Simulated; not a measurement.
# How long does CCSD(T) take for ZrN2H4Cl2?

ZrN2H4Cl2 (SMILES [NH2][Zr]([NH2])([Cl])[Cl]) has 9 atoms, and is taken here as neutral and with spin multiplicity 1. A run at the CCSD(T)/def2-TZVPP level (258 basis functions) took 8.8 min, on 4 threads of an Intel Xeon at 2.5 GHz. Every run below took under ten minutes.

Neighbour distances: Zr–Cl 2.36 Å, Zr–N 2.01 Å, N–H 1.01 Å. Single points, computed with an electronic-structure code. Settings: core potential. Each run used 4 threads of an Intel Xeon at 2.5 GHz.

| Method | Basis | Energy (hartree) | Correlation energy (hartree) | HOMO–LUMO gap (eV) | Dipole (D) | Wall time | Notes |
| --- | --- | --- | --- | --- | --- | --- | --- |
| BLYP-D4 | def2-TZVPP (258 functions) | −1079.65118 | – | 4.22 | – | 14 s |  |
| revPBE-D4 | def2-TZVPP (258 functions) | −1079.55703 | – | 4.27 | – | 15 s |  |
| B97M-V | def2-TZVPP (258 functions) | −1079.45945 | – | 4.79 | – | 37 s |  |
| r²SCAN-D4 | def2-TZVPP (258 functions) | −1079.61101 | – | 4.72 | 3.41 | 27 s | also forces |
| HSE06-D4 | def2-TZVPP (258 functions) | −1079.24206 | – | 5.69 | – | 25 s |  |
| PBE0-D4 | def2-TZVPP (258 functions) | −1079.26459 | – | 6.48 | – | 22 s |  |
| r²SCANh-D4 | def2-TZVPP (258 functions) | −1079.58476 | – | 5.55 | – | 32 s |  |
| PBE-QIDH | def2-TZVPP (258 functions) | −1079.01943 | – | – | – | 38 s | 12 frozen orbitals |
| MP2 | def2-QZVPP (455 functions) | −1078.41398 | −1.28180 | – | – | 65 s | 12 frozen orbitals |
| RPA@PBE | def2-TZVPP (258 functions) | −1078.84375 | −1.82198 | – | – | 13 s | 12 frozen orbitals |
| CCSD(T) | def2-TZVPP (258 functions) | −1078.34790 | −1.25084 | – | – | 8.8 min | 12 frozen orbitals |

With matching settings and hardware, CCSD(T)/def2-TZVPP took about 41 times as long as RPA@PBE/def2-TZVPP.

The CCSD(T)/def2-TZVPP run was launched with `dft run in.yaml --threads 4 --pin off --events-out ev --progress --plain --max-ram 10444MiB`.

Times are wall-clock times, each measured once on a host shared with other jobs, which makes it rough. The program was a development build of December 2026, and later builds may differ in speed. Unless noted, its times include a search for a lower state from other starts. The results hold for the settings shown, and need not be converged.
